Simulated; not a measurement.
# How long does CCSD(T) take for CH5FGe2?

CH5FGe2 (SMILES [CH3][GeH2][Ge][F]) has 9 atoms, and is taken here as neutral and with spin multiplicity 1. A run at the CCSD(T)/def2-SVP level (117 basis functions) finished in 41 s, on 2 threads of an Arm Neoverse N1. Every run below took under a minute.

Neighbour distances include: Ge–Ge 2.53 Å, Ge–F 1.77 Å, Ge–C 1.96 Å, Ge–H 1.55 Å. Single points, computed with an electronic-structure code. Hardware for each run: 2 threads of an Arm Neoverse N1.
- PBE0 (def2-TZVPD, 230 functions; also forces): 22 s; energy −4294.37702 hartree, HOMO–LUMO gap 3.36 eV, dipole 1.32 D
- MP2 (def2-TZVPP, 228 functions; 20 frozen orbitals): 17 s; energy −4291.95114 hartree, correlation energy −0.91890 hartree
- CCSD(T) (def2-SVP, 117 functions; 20 frozen orbitals): 41 s; energy −4291.14902 hartree, correlation energy −0.82028 hartree

No ratio to PBE0/def2-TZVPD is drawn for MP2/def2-TZVPP or CCSD(T)/def2-SVP, since the runs differ in settings.

Another geometry was used too. Neighbour distances include: Ge–Ge 2.54 Å, Ge–F 1.82 Å, Ge–C 2.00 Å, Ge–H 1.53 Å. Single point, run with an electronic-structure code. Settings: def2-SVP (117 functions); no search from other starts. r²SCAN-D4 took 4.5 s on 2 threads of an Arm Neoverse N1. Result: energy −4294.26566 hartree.

The CCSD(T)/def2-SVP run was launched with `dft run input.yaml --threads 2 --pin off --max-ram 4350MiB --events-out events.jsonl --progress --plain --runs-dir runs`.

Each time is the wall time of a single run on a shared host, where other jobs can slow it. The program was a development build of December 2026, and later builds may differ in speed. Unless noted, its times include a search for a lower state from other starts. Results belong to these settings; their convergence is not shown here.
